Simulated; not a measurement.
# What PBE and PBE0 cost for Si2H6SF2

Si2H6SF2 has 11 atoms, and is taken here as neutral and with spin multiplicity 1. A geometry optimisation at the PBE0-D4/def2-SVP level (112 basis functions) finished in 28 s, on 2 threads of an Intel Xeon 6975P-C (Granite Rapids). Every run below took under a minute.

Neighbour distances at the start: Si–S 2.14 Å, Si–F 1.61 to 1.62 Å, S–H 1.35 Å, Si–H 1.45 to 1.50 Å. No bond of normal length joins SiH2SF2 and SiH4, which come within 2.12 Å. Geometry optimisation, computed with an electronic-structure code. Settings: def2-SVP (112 functions). PBE0-D4 took 28 s on 2 threads of an Intel Xeon 6975P-C (Granite Rapids). Result: energy −1179.55741 hartree, dipole 0.65 D.

Neighbour distances at the start: Si–S 2.15 Å, Si–F 1.65 to 1.66 Å, S–H 1.37 Å, Si–H 1.45 to 1.51 Å. No bond of normal length joins SiH2SF2 and SiH4, which come within 2.09 Å. Geometry optimisation, run with an electronic-structure code. Settings: cc-pVDZ (112 functions). PBE took 36 s on 2 threads of an AMD EPYC 7B13 (Zen 3). Result: energy −1179.91265 hartree, dipole 0.84 D.

The PBE0-D4/def2-SVP run was launched with `dft run input.yaml --threads 2 --pin off --max-ram 3072MiB --backend cpu --events-out ev --progress --plain --runs-dir out`.

Times are wall-clock times, each measured once on a host shared with other jobs, which makes it rough. The times of the program are those of a development build of December 2026. Unless noted, its times include a search for a lower state from other starts. The results hold for the settings shown, and need not be converged.
